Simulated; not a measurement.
# TaSi23HO48 at 3 levels of theory: results, times and hardware

The system is a supercell of composition TaSi23HO48. A run at the HSE06 level (73 atoms, 1×1×1 shifted k mesh) needed 3.6 min, on 7 threads of an Arm Neoverse V2.

Cell: 73 atoms, edges of 9.902, 9.902 and 10.886 Å, angles of 90°, 90° and 120°, 12.66 Å³ per atom. Single points with forces, populations and analysis of states, run with an electronic-structure code. Settings: a 1×1×1 shifted k mesh; no spin polarisation; symmetry off.
- PBE (plane waves to 420 eV with PAW): 7.8 s on one NVIDIA H100 GPU and 4 threads of an AMD EPYC 7R13 (Zen 3); gap 4.49 eV, largest force 0.257 eV/Å
- r²SCAN (plane waves to 500 eV with PAW): 38 s on 7 threads of an Arm Neoverse V2; gap 4.96 eV, largest force 0.324 eV/Å
- HSE06 (plane waves to 420 eV with PAW): 3.6 min on 7 threads of an Arm Neoverse V2; gap 6.02 eV, largest force 0.404 eV/Å

No ratio to PBE is drawn for r²SCAN or HSE06, since the runs differ in hardware or settings. From PBE to HSE06 the gap goes from 4.49 to 6.02 eV.

The HSE06 run was launched with `dft run in.yaml --threads 7 --pin off --max-ram 26600MiB --runs-dir r --events-out ev --progress --plain`.

Each time is the wall time of a single run on a host shared with other jobs, which makes it rough. Other jobs may have used the GPU too. The program was a development build of December 2026, and later builds may differ in speed. Gaps lie between the cell's highest filled and lowest empty level on the k mesh. The 1×1×1 mesh is coarse, and a denser one would cost more. The results hold for the settings shown, and need not be converged.
